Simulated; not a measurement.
# NaB2GeH3: results and run times by method

NaB2GeH3 has 7 atoms, and is taken here as neutral and with spin multiplicity 1. A run at the CCSD(T)/def2-TZVP level (160 basis functions) took 50 s, on 2 threads of an Arm Neoverse V1.

Neighbour distances include: B–Ge 1.97 to 2.18 Å, Na–B 2.45 to 2.47 Å, B–B 1.60 Å, Ge–H 1.80 Å. Single points, run with an electronic-structure code. Hardware for each run: 2 threads of an Arm Neoverse V1.

| Method | Basis | Energy (hartree) | Correlation energy (hartree) | HOMO–LUMO gap (eV) | Dipole (D) | Wall time | Notes |
| --- | --- | --- | --- | --- | --- | --- | --- |
| PBE0 | def2-TZVPD (190 functions) | −2290.35457 | – | 3.21 | 8.62 | 6.6 s | also forces |
| CCSD(T) | def2-TZVP (160 functions) | −2288.98789 | −0.69160 | – | – | 50 s | 12 frozen orbitals |

No cost ratio is given, since the runs differ in settings.

The CCSD(T)/def2-TZVP run was launched with `dft run input.yaml --threads 2 --pin off --max-ram 4350MiB --events-out events.jsonl --progress --plain --runs-dir runs`.

Times are wall-clock times, each measured once on a shared host, where other jobs can slow it. The program was a development build of December 2026, and later builds may differ in speed. Unless noted, its times include a search for a lower state from other starts. Results belong to these settings; their convergence is not shown here.
